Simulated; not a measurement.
# CH6Si2Te at 2 levels of theory: results, times and hardware

CH6Si2Te (SMILES C=[SiH][Te][SiH3]) has 10 atoms, and is taken here as neutral and with spin multiplicity 1. A run at the r²SCAN-D4/def2-SVP level (106 basis functions) finished in 2.4 s, on 2 threads of an Intel Xeon at 2.7 GHz. Every run below took under ten seconds.

Neighbour distances: Si–Te 2.48 to 2.50 Å, Si–C 1.75 Å, Si–H 1.45 to 1.46 Å, C–H 1.08 Å. Single points, run with an electronic-structure code. Hardware for each run: 2 threads of an Intel Xeon at 2.7 GHz.
- r²SCAN-D4 (def2-SVP, 106 functions; no search from other starts; core potential): 2.4 s; energy −888.50641 hartree
- HF (STO-3G, 56 functions): 0.84 s; energy −7159.19942 hartree

No ratio is drawn from the two times, since the runs differ in settings.

The r²SCAN-D4/def2-SVP run was launched with `dft run input.yaml --threads 2 --pin off --max-ram 4350MiB --events-out events.jsonl --progress --plain --runs-dir runs`.

Times are wall-clock times, each measured once on a shared host, where other jobs can slow it. The program was a development build of December 2026, and later builds may differ in speed. Unless noted, its times include a search for a lower state from other starts. Results belong to these settings; their convergence is not shown here.
